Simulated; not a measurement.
# What PBE and r²SCAN cost for RuIn3

The system is a crystal of composition RuIn3. A relaxation of cell and atoms at the r²SCAN level (4 atoms, 4×4×4 k mesh) needed 22 s, on 1 thread of an Arm Neoverse V1.

Starting cell: 4 atoms, space group Pm-3m, edges of 4.471 Å, angles of 90°, 22.35 Å³ per atom. Relaxations of cell and atoms, computed with an electronic-structure code. Settings: a 4×4×4 k mesh; no spin polarisation.
- PBE (plane waves to 420 eV with PAW): 8.2 s on 1 thread of an Intel Xeon at 2.8 GHz (Skylake/Cascade Lake); relaxed volume 19.98 Å³/atom, no gap
- r²SCAN (plane waves to 500 eV with PAW): 22 s on 1 thread of an Arm Neoverse V1; relaxed volume 19.24 Å³/atom, no gap

No ratio is drawn from the two times, since the runs differ in hardware and settings.

The r²SCAN run was launched with `dft run input.yaml --threads 1 --pin off --max-ram 2560MiB --backend cpu --events-out ev --progress --plain --runs-dir out`.

Each time is the wall time of a single run on a shared host, where other jobs can slow it. The program was a development build of December 2026, and later builds may differ in speed. The results hold for the settings shown, and need not be converged.
